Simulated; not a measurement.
# B2SiH at 14 levels of theory: results, times and hardware

B2SiH has 4 atoms, and is taken here as neutral and with spin multiplicity 4, which need not be its ground state. A run at the CCSD(T)/def2-QZVPP level (214 basis functions) finished in 71 s, on 4 threads of an Intel Xeon Platinum 8488C (Sapphire Rapids). Every run below took under five minutes.

Neighbour distances: B–Si 1.92 to 1.99 Å, B–B 1.61 Å, B–H 1.25 Å. Single points, run with an electronic-structure code.

| Method | Basis | Energy (hartree) | Correlation energy (hartree) | Dipole (D) | Wall time | Hardware | Notes |
| --- | --- | --- | --- | --- | --- | --- | --- |
| BLYP | cc-pVDZ (51 functions) | −339.52304 | – | – | 3.8 s | 1 thread, Arm Neoverse V1 | unrestricted |
| PBE | cc-pVDZ (51 functions) | −339.32816 | – | – | 3.0 s | 1 thread, Arm Neoverse V1 | unrestricted |
| r²SCAN | cc-pVDZ (51 functions) | −339.50333 | – | 1.48 | 7.5 s | 1 thread, Arm Neoverse V1 | unrestricted; also forces |
| HF | cc-pVDZ (51 functions) | −338.66053 | – | – | 1.0 s | 1 thread, Arm Neoverse V1 | unrestricted |
| B3LYP | cc-pVDZ (51 functions) | −339.56897 | – | – | 2.0 s | 1 thread, Arm Neoverse V1 | unrestricted |
| BHLYP | cc-pVDZ (51 functions) | −339.51432 | – | – | 2.6 s | 1 thread, Arm Neoverse V1 | unrestricted |
| PBE0 | cc-pVDZ (51 functions) | −339.36205 | – | 1.59 | 2.2 s | 1 thread, Arm Neoverse V1 | unrestricted; also forces |
| B2PLYP | cc-pVDZ (51 functions) | −339.35898 | – | – | 2.9 s | 1 thread, Arm Neoverse V1 | 7 frozen orbitals; unrestricted |
| MP2 | STO-3G (20 functions) | −334.73237 | −0.13280 | – | 0.60 s | 1 thread, Arm Neoverse V1 | 7 frozen orbitals; restricted open-shell; also forces |
| RPA@PBE | cc-pVDZ (51 functions) | −339.03672 | −0.40188 | – | 5.5 s | 1 thread, Arm Neoverse V1 | 7 frozen orbitals; unrestricted |
| CCSD(T) | cc-pVDZ (51 functions) | −338.91632 | −0.25580 | – | 6.5 s | 1 thread, Arm Neoverse V1 | 7 frozen orbitals; unrestricted |
| CCSD(T) | def2-TZVPP (118 functions) | −338.97879 | −0.30046 | – | 19 s | 1 × NVIDIA H100 + 2 threads, AMD EPYC 7R13 (Zen 3) | 7 frozen orbitals; unrestricted |
| CCSD(T) | def2-QZVPP (214 functions) | −339.00280 | −0.31426 | – | 71 s | 4 threads, Intel Xeon Platinum 8488C (Sapphire Rapids) | 7 frozen orbitals; unrestricted |
| CCSDT | 6-31G (33 functions) | −338.76173 | −0.19383 | – | 62 s | 1 thread, Arm Neoverse V1 | no frozen orbitals; restricted open-shell |
| CCSDT(Q) | cc-pVDZ (51 functions) | −338.92013 | −0.25960 | – | 50 s | 1 thread, Arm Neoverse V1 | 7 frozen orbitals; unrestricted |

No ratio to PBE/cc-pVDZ is drawn for the higher levels, because of different hardware or settings or searches for a lower state. ⟨S²⟩ of the unrestricted determinant reaches 3.91, against 3.75 for a pure spin state. CCSDT(Q)/cc-pVDZ lies 3.81 millihartree below CCSD(T)/cc-pVDZ. The T1 diagnostic reaches 0.055, so coupled cluster is less dependable here than usual.

Another geometry was used too. Neighbour distances: B–Si 1.95 to 2.02 Å, B–B 1.71 Å, B–H 1.15 Å. The geometry need not be a minimum. Single points, run with an electronic-structure code. Hardware for each run: 1 thread of an Arm Neoverse V2.

| Method | Basis | Energy (hartree) | Wall time | Notes |
| --- | --- | --- | --- | --- |
| PBE | cc-pVDZ (51 functions) | −339.34603 | 2.3 s | unrestricted |
| SC-NEVPT2(3,5) | 6-31G (33 functions) | −338.75125 | 2.1 s | frozen core; restricted open-shell; also forces |

No ratio is drawn from the two times, since the runs differ in settings.

The CCSD(T)/def2-QZVPP run was launched with `dft run in.yaml --threads 4 --pin off --events-out ev --progress --plain --max-ram 9574MiB`.

Each time is the wall time of a single run on a host shared with other jobs, which makes it rough. Other jobs may have used the GPU too. The times of the program are those of a development build of December 2026. Unless noted, its times include a search for a lower state from other starts. The results hold for the settings shown, and need not be converged.
